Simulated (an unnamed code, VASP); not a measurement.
Li2CaS2: PBEsol and r²SCAN

The system is a crystal of composition Li2CaS2. A relaxation of cell and atoms at the r²SCAN+rVV10 level (5 atoms, 6×6×4 k mesh) took 27 min in VASP, with 1 MPI rank on an AMD EPYC (Zen 5).

Starting cell: 5 atoms, space group P-3m1, edges of 3.983, 3.983 and 6.548 Å, angles of 90°, 90° and 120°, 17.99 Å³ per atom. Relaxation of cell and atoms, run with VASP 6.6.1. Settings: plane waves to 830 eV with PAW (Ca_sv, Li_sv, S); a 6×6×4 k mesh; no spin polarisation. r²SCAN+rVV10 took 27 min with 1 MPI rank on an AMD EPYC (Zen 5). Result: relaxed volume 18.30 Å³/atom, gap 3.73 eV.

The time of r²SCAN+rVV10 includes a first relaxation with PBE, which took 3.5 min.

Starting cell: 5 atoms, space group P-3m1, edges of 4.241, 4.241 and 7.029 Å, angles of 90°, 90° and 120°, 21.89 Å³ per atom. Relaxation of cell and atoms, computed with the unnamed code. Settings: plane waves to 420 eV with PAW; a 6×6×4 k mesh; no spin polarisation. PBEsol result: relaxed volume 17.99 Å³/atom, gap 3.19 eV.

Each step of the r²SCAN+rVV10 run was launched with:
    mpirun -np 1 vasp_std > vasp.out

Each time is the wall time of a single run on a host shared with other jobs, which makes it rough. Gaps are read on the k mesh, which can miss the band edges. Results belong to these settings; their convergence is not shown here.
